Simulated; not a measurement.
# Y2Hf2F: results and run times by method

The system is a periodic cell of composition Y2Hf2F. A run at the r²SCAN level (5 atoms, 8×10×4 k mesh) needed 2.0 min, on 1 thread of an Intel Xeon Platinum 8259CL (Cascade Lake). Every run below took under five minutes.

Cell: 5 atoms, edges of 4.091, 3.441 and 9.430 Å, angles of 90°, 102.4° and 90°, 25.93 Å³ per atom. Single points with forces and stress, run with an electronic-structure code. Settings: an 8×10×4 k mesh; no spin polarisation. Each one ran with 1 thread of an Intel Xeon Platinum 8259CL (Cascade Lake).
- PBE (plane waves to 420 eV with PAW; also bands on a path, DOS, Bader charges, populations and fields on a grid): 4.0 min; no gap, pressure 0.0 GPa, largest force 0.002 eV/Å
- r²SCAN (plane waves to 500 eV with PAW): 2.0 min; no gap, pressure −0.4 GPa, largest force 0.245 eV/Å

No ratio is drawn from the two times, since the runs differ in settings.

The r²SCAN run was launched with `dft run input.yaml --threads 1 --pin off --max-ram 2560MiB --backend cpu --events-out ev --progress --plain --runs-dir out`.

Each time is the wall time of a single run on a shared host, where other jobs can slow it. The times of the program are those of a development build of December 2026. Results belong to these settings; their convergence is not shown here.
